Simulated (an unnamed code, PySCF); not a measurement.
# C3H10OSi: results and run times by method

C3H10OSi (SMILES CCCO[SiH3]) has 15 atoms, and is taken here as neutral and with spin multiplicity 1. A run at the CCSD(T)/def2-TZVPP level (306 basis functions) finished in 12 min in the unnamed code, on 4 threads of an Arm Neoverse V2.

Neighbour distances include: Si–O 1.64 Å, C–O 1.41 Å, C–C 1.51 to 1.52 Å, Si–H 1.48 to 1.49 Å. Single points, run with the unnamed code. Each run used 4 threads of an Arm Neoverse V2.

| Method | Basis | Energy (hartree) | Correlation energy (hartree) | HOMO–LUMO gap (eV) | Dipole (D) | Wall time | Notes |
| --- | --- | --- | --- | --- | --- | --- | --- |
| PBE-D4 | def2-TZVPP (306 functions) | −484.76440 | – | 6.08 | 1.08 | 2.6 s | also forces |
| r²SCAN-D4 | def2-TZVPP (306 functions) | −485.02705 | – | 6.86 | 1.12 | 4.9 s | also forces |
| PBE0-D4 | def2-TZVPP (306 functions) | −484.81982 | – | 8.46 | – | 3.0 s |  |
| ωB97M-V | def2-TZVPP (306 functions) | −485.04300 | – | 12.49 | 1.12 | 12 s | also forces |
| ωB97X-V | def2-TZVPP (306 functions) | −485.06492 | – | 12.92 | – | 8.0 s |  |
| B2PLYP | def2-TZVPP (306 functions) | −484.88005 | – | – | – | 5.5 s | 9 frozen orbitals |
| MP2 | def2-QZVPP (598 functions) | −484.31692 | −0.95241 | – | – | 30 s | 9 frozen orbitals |
| CCSD(T) | def2-TZVPP (306 functions) | −484.32838 | −0.98279 | – | – | 12 min | 9 frozen orbitals |

On like hardware and at like settings, r²SCAN-D4/def2-TZVPP took about 1.8 times as long as PBE-D4/def2-TZVPP, and ωB97M-V/def2-TZVPP about 4.3 times. No ratio to PBE-D4/def2-TZVPP is drawn for the other higher levels, since the runs differ in settings.

Another geometry was used too. Neighbour distances include: Si–O 1.62 Å, C–O 1.40 Å, C–C 1.52 to 1.53 Å, Si–H 1.45 to 1.47 Å. NMR calculations, run with PySCF 2.14.0 (with in-house routines). Settings: pcSseg-1 (142 functions); density fitting. Each one ran with 1 thread of an Arm Neoverse V2.

| Method | Mean C shielding (ppm) | Mean H shielding (ppm) | HOMO–LUMO gap (eV) | Notes |
| --- | --- | --- | --- | --- |
| PBE | 143.1 | 28.71 | 6.11 |  |
| PBE0 | 149.2 | 28.89 | 8.52 | also field gradients and fields on a grid |

The CCSD(T)/def2-TZVPP run was launched with `dft run in.yaml --threads 4 --pin off --events-out ev --progress --plain --max-ram 10444MiB`.

Times are wall-clock times, each measured once on a host shared with other jobs, which makes it rough. The unnamed code was a development build of December 2026, and later builds may differ in speed. Unless noted, its times include a search for a lower state from other starts. Results belong to these settings; their convergence is not shown here.
